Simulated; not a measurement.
# The cost of calculations on CH6FOSi

CH6FOSi (SMILES CO[SiH3].[F-]) has 10 atoms, and is taken here with a charge of −1 and with spin multiplicity 1. A run at the CCSD(T)/def2-TZVPPD level (267 basis functions) finished in 55 s, on 4 threads of an Intel Xeon 6975P-C (Granite Rapids).

Neighbour distances: Si–O 1.80 Å, C–O 1.37 Å, Si–H 1.50 to 1.52 Å, C–H 1.10 to 1.11 Å. No bond of normal length joins F and CH6OSi, which come within 3.45 Å. Single points, computed with an electronic-structure code. Settings: def2-TZVPPD (267 functions). Each one ran with 4 threads of an Intel Xeon 6975P-C (Granite Rapids).

| Method | Energy (hartree) | Correlation energy (hartree) | HOMO–LUMO gap (eV) | Wall time | Notes |
| --- | --- | --- | --- | --- | --- |
| PBE-D4 | −506.01290 | – | – | 1.4 s |  |
| r²SCAN-D4 | −506.25456 | – | – | 2.1 s |  |
| B3LYP-D4 | −506.43423 | – | – | 1.6 s |  |
| PBE0-D4 | −506.03664 | – | 3.93 | 1.8 s |  |
| ωB97M-V | −506.28431 | – | – | 4.9 s |  |
| CCSD(T) | −505.57788 | −0.90522 | – | 55 s | 8 frozen orbitals |

At the same numerical settings on the same kind of machine, r²SCAN-D4 took about 1.6 times as long as PBE-D4, ωB97M-V about 3.6 times and CCSD(T) about 40 times.

The CCSD(T) run was launched with `dft run in.yaml --threads 4 --pin off --events-out ev --progress --plain --max-ram 9574MiB`.

Times are wall-clock times, each measured once on a shared host, where other jobs can slow it. The program was a development build of December 2026, and later builds may differ in speed. Unless noted, its times include a search for a lower state from other starts. The results hold for the settings shown, and need not be converged.
